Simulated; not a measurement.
# How long does CCSD(T) take for SiN2H6SO?

SiN2H6SO has 11 atoms, and is taken here as neutral and with spin multiplicity 1. A run at the CCSD(T)/def2-TZVPP level (261 basis functions) needed 21 s, on 8 threads of an Intel Xeon 6975P-C (Granite Rapids). Every run below took under a minute.

Neighbour distances include: Si–S 2.66 Å, Si–O 1.54 Å, Si–N 1.68 Å, S–H 1.34 to 1.44 Å. The geometry comes from a search for a transition state. Single points, computed with an electronic-structure code. Hardware for each run: 8 threads of an Intel Xeon 6975P-C (Granite Rapids).

| Method | Basis | Energy (hartree) | Correlation energy (hartree) | HOMO–LUMO gap (eV) | Wall time | Notes |
| --- | --- | --- | --- | --- | --- | --- |
| LDA | def2-TZVPP (261 functions) | −872.25207 | – | – | 0.50 s |  |
| PBE-D4 | def2-TZVPP (261 functions) | −875.70385 | – | – | 0.70 s |  |
| B97M-V | def2-TZVPP (261 functions) | −876.00651 | – | – | 2.3 s |  |
| r²SCAN-D4 | def2-TZVPP (261 functions) | −876.08131 | – | – | 1.3 s |  |
| HF | STO-3G (39 functions) | −863.50395 | – | – | 0.10 s |  |
| B3LYP-D4 | def2-TZVPP (261 functions) | −876.28257 | – | – | 1.2 s |  |
| PBE0-D4 | def2-TZVPP (261 functions) | −875.76352 | – | 7.36 | 1.1 s |  |
| ωB97M-V | def2-TZVPP (261 functions) | −876.11754 | – | – | 2.4 s |  |
| B2PLYP | def2-TZVPP (261 functions) | −875.84489 | – | – | 2.2 s | 13 frozen orbitals |
| MP2 | def2-QZVPP (491 functions) | −874.99802 | −1.06179 | – | 7.0 s | 13 frozen orbitals |
| RPA@PBE | def2-TZVPP (261 functions) | −875.41153 | −1.57276 | – | 2.1 s | 13 frozen orbitals |
| CCSD(T) | def2-TZVPP (261 functions) | −874.96660 | −1.06063 | – | 21 s | 13 frozen orbitals |

On like hardware and at like settings, B2PLYP/def2-TZVPP took about as long as B97M-V/def2-TZVPP, RPA@PBE/def2-TZVPP about 0.90 times as long and CCSD(T)/def2-TZVPP about 8.9 times as long. A ratio under one can come from fewer iterations or a quieter host. No ratio to B97M-V/def2-TZVPP is drawn for MP2/def2-QZVPP, since the runs differ in settings.

The CCSD(T)/def2-TZVPP run was launched with `dft run in.yaml --threads 8 --pin off --events-out ev --progress --plain --max-ram 19148MiB`.

Each time is the wall time of a single run on a shared host, where other jobs can slow it. The times of the program are those of a development build of December 2026. Unless noted, its times include a search for a lower state from other starts. Results belong to these settings; their convergence is not shown here.
